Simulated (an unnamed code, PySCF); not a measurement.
# GaH2OCl3: results and run times by method

GaH2OCl3 (SMILES [OH2+][Ga-]([Cl])([Cl])[Cl]) has 7 atoms, and is taken here as neutral and with spin multiplicity 1. A run at the CCSD(T)/def2-TZVPP level (233 basis functions) needed 89 s in the unnamed code, on 4 threads of an Intel Xeon Platinum 8375C (Ice Lake).

Neighbour distances: Ga–Cl 2.13 to 2.15 Å, Ga–O 2.08 Å, O–H 0.97 Å. Single points, computed with the unnamed code. Each one ran with 4 threads of an Intel Xeon Platinum 8375C (Ice Lake).

| Method | Basis | Energy (hartree) | Correlation energy (hartree) | HOMO–LUMO gap (eV) | Dipole (D) | Wall time | Notes |
| --- | --- | --- | --- | --- | --- | --- | --- |
| LDA | def2-TZVPP (233 functions) | −3374.12850 | – | 5.31 | – | 1.1 s |  |
| revPBE-D4 | def2-TZVPP (233 functions) | −3381.75054 | – | 5.51 | – | 1.6 s |  |
| B97M-V | def2-TZVPP (233 functions) | −3381.41100 | – | 6.18 | – | 5.5 s |  |
| r²SCAN-D4 | def2-TZVPP (233 functions) | −3382.02887 | – | 6.22 | 4.59 | 3.5 s | also forces |
| CAM-B3LYP-D4 | def2-TZVPP (233 functions) | −3382.30445 | – | 10.08 | – | 3.5 s |  |
| HSE06-D4 | def2-TZVPP (233 functions) | −3381.35463 | – | 7.05 | – | 3.4 s |  |
| PBE0-D4 | def2-TZVPP (233 functions) | −3381.38168 | – | 7.83 | – | 2.9 s |  |
| B2PLYP | def2-TZVPP (233 functions) | −3381.36023 | – | – | – | 4.1 s | 25 frozen orbitals |
| MP2 | def2-QZVPP (416 functions) | −3379.51066 | −1.36572 | – | – | 15 s | 25 frozen orbitals |
| RPA@PBE | def2-TZVPP (233 functions) | −3379.62183 | −1.63503 | – | – | 3.8 s | 25 frozen orbitals |
| CCSD(T) | def2-TZVPP (233 functions) | −3379.18899 | −1.12507 | – | – | 89 s | 25 frozen orbitals |

At the same numerical settings on the same kind of machine, B2PLYP/def2-TZVPP took about 3.9 times as long as LDA/def2-TZVPP, RPA@PBE/def2-TZVPP about 3.6 times and CCSD(T)/def2-TZVPP about 84 times. No ratio to LDA/def2-TZVPP is drawn for r²SCAN-D4/def2-TZVPP or MP2/def2-QZVPP, since the runs differ in settings.

Neighbour distances: Ga–Cl 2.13 to 2.15 Å, Ga–O 2.08 Å, O–H 0.97 Å. Single points, run with PySCF 2.14.0. Settings: def2-TZVPP (233 functions); density fitting. Hardware for each run: 2 threads of an Arm Neoverse V2.

| Method | Energy (hartree) | HOMO–LUMO gap (eV) | Dipole (D) | Notes |
| --- | --- | --- | --- | --- |
| PBE-D4 | −3381.22766 | 5.44 | 4.47 |  |
| r²SCAN-D4 | −3382.02908 | 6.22 | 4.60 |  |
| ωB97M-V | −3381.96958 | 11.82 | 4.58 |  |
| PBE-QIDH | −3380.70480 | – | – | 30 frozen orbitals |

The CCSD(T)/def2-TZVPP run was launched with `dft run in.yaml --threads 4 --pin off --events-out ev --progress --plain --max-ram 10444MiB`.

Each time is the wall time of a single run on a shared host, where other jobs can slow it. The times of the unnamed code are those of a development build of December 2026. Unless noted, its times include a search for a lower state from other starts. The results hold for the settings shown, and need not be converged.
